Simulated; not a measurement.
What r²SCAN and CCSD(T) cost for GaBSiH5

GaBSiH5 (SMILES [BH3-][Ga+][SiH2]) has 8 atoms, and is taken here as neutral and with spin multiplicity 2. A run at the CCSD(T)/def2-SVP level (89 basis functions) finished in 13 s, on 2 threads of an Arm Neoverse V2. Every run below took under a minute.

Neighbour distances: Ga–Si 2.40 Å, Ga–B 2.00 Å, Si–H 1.50 Å, B–H 1.21 to 1.27 Å. Single points, computed with an electronic-structure code. Settings: unrestricted. Hardware for each run: 2 threads of an Arm Neoverse V2.

Method   Basis                       Energy (hartree)  Correlation energy (hartree)  Wall time  Notes
MP2      def2-TZVPP (191 functions)  −2240.16496       −0.45376                      9.0 s      15 frozen orbitals
CCSD(T)  def2-SVP (89 functions)     −2239.78090       −0.44845                      13 s       15 frozen orbitals

No ratio is drawn from the two times, since the runs differ in settings.

Another geometry was used too. Neighbour distances: Ga–Si 2.46 Å, Ga–B 2.21 Å, Si–H 1.52 Å, B–H 1.19 Å. Single point, run with an electronic-structure code. Settings: def2-SVP (89 functions); unrestricted; no search from other starts. r²SCAN-D4 took 3.3 s on 2 threads of an Arm Neoverse V2. Result: energy −2241.70358 hartree.

The CCSD(T)/def2-SVP run was launched with:
    dft run input.yaml --threads 2 --pin off --max-ram 4350MiB --events-out events.jsonl --progress --plain --runs-dir runs

Each time is the wall time of a single run on a shared host, where other jobs can slow it. The program was a development build of December 2026, and later builds may differ in speed. Unless noted, its times include a search for a lower state from other starts. The results hold for the settings shown, and need not be converged.
